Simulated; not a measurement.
# The cost of calculations on LiBH4

The system is a crystal of composition LiBH4. A run at the r²SCAN level (6 atoms, 6×6×6 k mesh) needed 4.2 s, on 4 threads of an Arm Neoverse V2, building on an earlier run. Every run below took under ten seconds.

Cell: 6 atoms, space group R3m, edges of 4.376 Å, angles of 57.2°, 9.23 Å³ per atom. Single points, computed with an electronic-structure code. Settings: no spin polarisation.
- PBE (plane waves to 420 eV with PAW; 8×8×8 mesh; also forces, stress and fields on a grid): 0.89 s on 2 threads of an AMD EPYC 9R45 (Zen 5); gap 6.24 eV, pressure 0.0 GPa
- r²SCAN (plane waves to 500 eV with PAW; 6×6×6 mesh; started from an earlier run; also bands on a path): 4.2 s on 4 threads of an Arm Neoverse V2; gap 6.69 eV

No cost ratio is given, since the runs differ in hardware and settings.

The r²SCAN run was launched with `dft run input.yaml --threads 4 --pin off --max-ram 8192MiB --backend cpu --events-out ev --progress --plain --runs-dir out`.

Each time is the wall time of a single run on a shared host, where other jobs can slow it. The program was a development build of December 2026, and later builds may differ in speed. Gaps are read on the k mesh, which can miss the band edges. The results hold for the settings shown, and need not be converged.
